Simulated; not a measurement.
# How long does r²SCAN take for C6H7FO?

C6H7FO (SMILES O=C(C=CF)C1CC1) has 15 atoms, and is taken here as neutral and with spin multiplicity 1. A run at the r²SCAN-D4/def2-SVP level (147 basis functions) finished in 1.2 s, on 4 threads of an Intel Xeon Platinum 8375C (Ice Lake). Every run below took under ten seconds.

Neighbour distances: C–F 1.34 Å, C–O 1.21 Å, C–C 1.32 to 1.52 Å, C–H 1.08 Å. Single points, computed with an electronic-structure code. Each one ran with 4 threads of an Intel Xeon Platinum 8375C (Ice Lake).

| Method | Basis | Energy (hartree) | Wall time | Notes |
| --- | --- | --- | --- | --- |
| r²SCAN-D4 | def2-SVP (147 functions) | −407.33691 | 1.2 s | no search from other starts |
| HF | STO-3G (47 functions) | −400.28832 | 0.18 s |  |

No cost ratio is given, since the runs differ in settings.

The r²SCAN-D4/def2-SVP run was launched with `dft run input.yaml --threads 4 --pin off --max-ram 7830MiB --events-out events.jsonl --progress --plain --runs-dir runs`.

Times are wall-clock times, each measured once on a shared host, where other jobs can slow it. The times of the program are those of a development build of December 2026. Unless noted, its times include a search for a lower state from other starts. Results belong to these settings; their convergence is not shown here.
